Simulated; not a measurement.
# What r²SCAN and revPBE0 cost for C6H15BN2

C6H15BN2 has 24 atoms, and is taken here with a charge of −1 and with spin multiplicity 2. A run at the revPBE0/pcseg-2 level (480 basis functions) needed 7.0 s, on one NVIDIA H100 GPU and 4 threads of an AMD EPYC 7R13 (Zen 3). Every run below took under a minute.

Neighbour distances include: C–N 1.32 to 1.43 Å, C–C 1.48 Å, B–N 1.61 Å, B–C 1.60 Å. Single points with forces, run with an electronic-structure code. Settings: unrestricted. Each one ran with one NVIDIA H100 GPU and 4 threads of an AMD EPYC 7R13 (Zen 3).
- r²SCAN-D3(BJ)-ATM (x2c-TZVPPall, 489 functions): 32 s; energy −372.07218 hartree
- revPBE0 (pcseg-2, 480 functions): 7.0 s; energy −371.98657 hartree

No ratio is drawn from the two times, since the runs differ in settings.

The revPBE0/pcseg-2 run was launched with `dft run in.yaml --threads 4 --pin off --events-out ev --progress --plain --max-ram 66560MiB --backend cuda --devices 0, --max-vram 37GiB`.

Times are wall-clock times, each measured once on a shared host, where other jobs can slow it. Other jobs may have used the GPU too. The program was a development build of December 2026, and later builds may differ in speed. Unless noted, its times include a search for a lower state from other starts. The results hold for the settings shown, and need not be converged.
